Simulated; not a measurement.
# The cost of calculations on C2H4LiSi

C2H4LiSi has 8 atoms, and is taken here with a charge of −1 and with spin multiplicity 1. A run at the CCSD(T)/def2-TZVPPD level (212 basis functions) needed 1.7 min, on 2 threads of an Arm Neoverse V2. Every run below took under five minutes.

Neighbour distances: Si–C 1.76 Å, Li–Si 2.67 Å, C–C 1.51 Å, C–H 1.09 to 1.10 Å. Single points, computed with an electronic-structure code. Settings: def2-TZVPPD (212 functions). Each run used 2 threads of an Arm Neoverse V2.
- PBE-D4: 3.0 s; energy −375.34384 hartree
- r²SCAN-D4: 6.0 s; energy −375.52939 hartree
- B3LYP-D4: 3.4 s; energy −375.65714 hartree
- PBE0-D4: 3.2 s; energy −375.37560 hartree, HOMO–LUMO gap 1.58 eV
- ωB97M-V: 13 s; energy −375.53137 hartree
- CCSD(T) (7 frozen orbitals): 1.7 min; energy −374.97858 hartree, correlation energy −0.59381 hartree

At the same numerical settings on the same kind of machine, r²SCAN-D4 took about 2.0 times as long as PBE-D4, ωB97M-V about 4.2 times and CCSD(T) about 34 times. The highest filled level lies above zero in at least one run, where the extra charge is then held only by the finite basis.

The CCSD(T) run was launched with `dft run in.yaml --threads 2 --pin off --events-out ev --progress --plain --max-ram 4352MiB`.

Times are wall-clock times, each measured once on a shared host, where other jobs can slow it. The program was a development build of December 2026, and later builds may differ in speed. Unless noted, its times include a search for a lower state from other starts. Results belong to these settings; their convergence is not shown here.
